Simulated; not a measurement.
# Timings for C11H21Cl3Si: PBE, PBE0 and more

C11H21Cl3Si has 36 atoms, and is taken here with a charge of −1 and with spin multiplicity 2. A run at the PBE0-D4/def2-TZVP level (615 basis functions) needed 15 s, on one NVIDIA H100 GPU and 2 threads of an AMD EPYC 7R13 (Zen 3).

Neighbour distances: Si–Cl 2.07 to 2.08 Å, Si–C 1.87 Å, C–C 1.34 to 1.54 Å, C–H 1.10 to 1.11 Å. Single points, computed with an electronic-structure code. Settings: def2-TZVP (615 functions); unrestricted; no search from other starts; density fitting. Each run used one NVIDIA H100 GPU and 2 threads of an AMD EPYC 7R13 (Zen 3).
- PBE-D4 (started from an earlier run): 12 s; energy −2100.96408 hartree
- PBE0-D4: 15 s; energy −2101.15832 hartree
- ωB97X-V (started from an earlier run): 16 s; energy −2101.84825 hartree

No ratio to PBE-D4 is drawn for PBE0-D4 or ωB97X-V, because of different settings or a start from an earlier run. The highest filled level lies above zero in at least one run, where the extra charge is then held only by the finite basis.

The PBE0-D4 run was launched with `dft run in.yaml --threads 2 --pin off --events-out ev --progress --plain --max-ram 32768MiB --backend cuda --devices 0, --max-vram 18GiB`.

Each time is the wall time of a single run on a host shared with other jobs, which makes it rough. Other jobs may have used the GPU too. The program was a development build of December 2026, and later builds may differ in speed. Results belong to these settings; their convergence is not shown here.
